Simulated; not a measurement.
# W3Se5: results and run times by method

W3Se5 has 8 atoms, and is taken here as neutral and with spin multiplicity 5, which need not be its ground state. A run at the MP2/def2-SVP level (256 basis functions) needed 1.7 min, on 4 threads of an Arm Neoverse V1, building on an earlier run. Every run below took under five minutes.

Neighbour distances: W–W 2.46 to 3.42 Å, W–Se 2.41 to 2.63 Å. Single points, computed with an electronic-structure code. Settings: def2-SVP (256 functions); unrestricted; no search from other starts; core potential; started from an earlier run. Each one ran with 4 threads of an Arm Neoverse V1.
- PBE-D4: 33 s; energy −12206.24523 hartree
- r²SCAN-D4: 78 s; energy −12207.96023 hartree
- PBE0-D4: 79 s; energy −12206.41279 hartree
- MP2 (45 frozen orbitals): 1.7 min; energy −12199.23797 hartree, correlation energy −2.19614 hartree

No ratio to PBE-D4 is drawn for r²SCAN-D4, PBE0-D4 or MP2, because of a start from an earlier run. ⟨S²⟩ of the unrestricted determinant reaches 6.89, against 6.00 for a pure spin state.

The MP2 run was launched with `dft run in.yaml --threads 4 --pin off --events-out ev --progress --plain --max-ram 6963MiB`.

Each time is the wall time of a single run on a shared host, where other jobs can slow it. The program was a development build of December 2026, and later builds may differ in speed. Results belong to these settings; their convergence is not shown here.
